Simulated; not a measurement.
# What BLYP and CCSD(T) cost for CH9BSSi2

CH9BSSi2 has 14 atoms, and is taken here as neutral and with spin multiplicity 1. A run at the CCSD(T)/def2-TZVPP level (314 basis functions) took 16 min, on 4 threads of an Arm Neoverse V1.

Neighbour distances include: Si–S 2.16 to 2.23 Å, B–S 2.07 Å, Si–C 1.86 Å, B–Si 1.96 Å. Single points, run with an electronic-structure code. Each one ran with 4 threads of an Arm Neoverse V1.

| Method | Basis | Energy (hartree) | Correlation energy (hartree) | HOMO–LUMO gap (eV) | Dipole (D) | Wall time | Notes |
| --- | --- | --- | --- | --- | --- | --- | --- |
| BLYP-D4 | def2-TZVPP (314 functions) | −1045.59385 | – | 4.49 | – | 3.7 s |  |
| revPBE-D4 | def2-TZVPP (314 functions) | −1045.45563 | – | 4.54 | – | 3.5 s |  |
| B97M-V | def2-TZVPP (314 functions) | −1045.40015 | – | 4.97 | – | 16 s |  |
| r²SCAN-D4 | def2-TZVPP (314 functions) | −1045.51225 | – | 4.97 | 2.91 | 8.5 s | also forces |
| HSE06-D4 | def2-TZVPP (314 functions) | −1045.14539 | – | 5.60 | – | 6.5 s |  |
| LC-ωPBE | def2-TZVPP (314 functions) | −1045.29143 | – | 11.01 | – | 4.5 s |  |
| PBE0-D4 | def2-TZVPP (314 functions) | −1045.17192 | – | 6.37 | – | 5.5 s |  |
| B2PLYP | def2-TZVPP (314 functions) | −1045.18655 | – | – | – | 10 s | 17 frozen orbitals |
| MP2 | def2-QZVPP (594 functions) | −1044.07772 | −0.78254 | – | – | 54 s | 17 frozen orbitals |
| RPA@PBE | def2-TZVPP (314 functions) | −1044.51819 | −1.32171 | – | – | 9.0 s | 17 frozen orbitals |
| CCSD(T) | def2-TZVPP (314 functions) | −1044.09990 | −0.83680 | – | – | 16 min | 17 frozen orbitals |

At the same numerical settings on the same kind of machine, B2PLYP/def2-TZVPP took about 2.7 times as long as BLYP-D4/def2-TZVPP, RPA@PBE/def2-TZVPP about 2.4 times and CCSD(T)/def2-TZVPP about 260 times. No ratio to BLYP-D4/def2-TZVPP is drawn for r²SCAN-D4/def2-TZVPP or MP2/def2-QZVPP, since the runs differ in settings.

The CCSD(T)/def2-TZVPP run was launched with `dft run in.yaml --threads 4 --pin off --events-out ev --progress --plain --max-ram 10444MiB`.

Each time is the wall time of a single run on a host shared with other jobs, which makes it rough. The times of the program are those of a development build of December 2026. Unless noted, its times include a search for a lower state from other starts. The results hold for the settings shown, and need not be converged.
